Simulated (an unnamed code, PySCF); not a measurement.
# CH3ClF2Si: results and run times by method

CH3ClF2Si (SMILES C[Si](F)(F)Cl) has 8 atoms, and is taken here as neutral and with spin multiplicity 3, which need not be its ground state. A run at the MP2/def2-TZVP level (185 basis functions) needed 90 s in PySCF, on 1 thread of an Arm Neoverse V2.

Neighbour distances: Si–Cl 2.04 Å, Si–F 1.61 Å, Si–C 1.84 Å, C–H 1.10 Å. Single point, computed with the unnamed code. Settings: def2-TZVPD (233 functions); unrestricted PBE0. Result: energy −988.82027 hartree.

Another geometry was used too. Neighbour distances: Si–Cl 2.03 Å, Si–F 1.58 Å, Si–C 1.83 Å, C–H 1.09 Å. Single point, computed with PySCF 2.14.0. Settings: def2-TZVP (185 functions); unrestricted. MP2 (13 frozen orbitals) took 90 s on 1 thread of an Arm Neoverse V2. Result: energy −987.87709 hartree, correlation energy −0.96126 hartree.

The MP2/def2-TZVP run was launched with `OMP_NUM_THREADS=1 python job.py`.

Each time is the wall time of a single run on a shared host, where other jobs can slow it. The unnamed code was a development build of December 2026. The results hold for the settings shown, and need not be converged.
